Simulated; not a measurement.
# Timings for Be2ZnSe: PBE and r²SCAN

The system is a crystal of composition Be2ZnSe. A run at the r²SCAN level (8 atoms, 10×10×4 k mesh) needed 1.7 min, on 1 thread of an Intel Xeon 6975P-C (Granite Rapids). Every run below took under five minutes.

Cell: 8 atoms, space group Pmm2, edges of 3.518, 3.564 and 9.546 Å, angles of 90°, 14.96 Å³ per atom. Single points with forces and stress, computed with an electronic-structure code. Settings: a 10×10×4 k mesh; no spin polarisation. Each one ran with 1 thread of an Intel Xeon 6975P-C (Granite Rapids).

| Method | Basis | Gap (eV) | Pressure (GPa) | Largest force (eV/Å) | Wall time | Notes |
| --- | --- | --- | --- | --- | --- | --- |
| PBE | PAW, 420 eV | none | 0.0 | 0.004 | 4.2 min | also bands on a path, DOS, Bader charges, populations and fields on a grid |
| r²SCAN | PAW, 500 eV | none | −1.2 | 0.139 | 1.7 min |  |

No cost ratio is given, since the runs differ in settings.

The r²SCAN run was launched with `dft run input.yaml --threads 1 --pin off --max-ram 2560MiB --backend cpu --events-out ev --progress --plain --runs-dir out`.

Each time is the wall time of a single run on a host shared with other jobs, which makes it rough. The program was a development build of December 2026, and later builds may differ in speed. Results belong to these settings; their convergence is not shown here.
